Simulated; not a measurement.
How long does CCSD(T) take for C3H10AlB?

C3H10AlB (SMILES B[CH2][Al]([CH3])[CH3]) has 15 atoms, and is taken here as neutral and with spin multiplicity 1. A run at the CCSD(T)/def2-TZVPP level (306 basis functions) took 16 min, on 4 threads of an Arm Neoverse V1.

Neighbour distances: Al–C 1.95 to 2.00 Å, B–C 1.50 Å, C–H 1.09 to 1.10 Å, B–H 1.20 Å. Single points, computed with an electronic-structure code. Each one ran with 4 threads of an Arm Neoverse V1.

Method     Basis                       Energy (hartree)  Correlation energy (hartree)  HOMO–LUMO gap (eV)  Dipole (D)  Wall time  Notes
PBE-D4     def2-TZVPP (306 functions)  −387.33056        –                             4.35                1.95        3.6 s      also forces
r²SCAN-D4  def2-TZVPP (306 functions)  −387.56486        –                             4.86                1.88        7.0 s      also forces
PBE0-D4    def2-TZVPP (306 functions)  −387.38771        –                             6.35                –           4.1 s
ωB97M-V    def2-TZVPP (306 functions)  −387.57305        –                             10.28               1.80        17 s       also forces
ωB97X-V    def2-TZVPP (306 functions)  −387.60594        –                             10.67               –           11 s
B2PLYP     def2-TZVPP (306 functions)  −387.42039        –                             –                   –           8.0 s      9 frozen orbitals
MP2        def2-QZVPP (598 functions)  −386.87648        −0.76651                      –                   –           34 s       9 frozen orbitals
CCSD(T)    def2-TZVPP (306 functions)  −386.90767        −0.81191                      –                   –           16 min     9 frozen orbitals

On like hardware and at like settings, r²SCAN-D4/def2-TZVPP took about 2.0 times as long as PBE-D4/def2-TZVPP, and ωB97M-V/def2-TZVPP about 4.6 times. No ratio to PBE-D4/def2-TZVPP is drawn for the other higher levels, since the runs differ in settings.

The CCSD(T)/def2-TZVPP run was launched with:
    dft run in.yaml --threads 4 --pin off --events-out ev --progress --plain --max-ram 10444MiB

Times are wall-clock times, each measured once on a shared host, where other jobs can slow it. The times of the program are those of a development build of December 2026. Unless noted, its times include a search for a lower state from other starts. The results hold for the settings shown, and need not be converged.
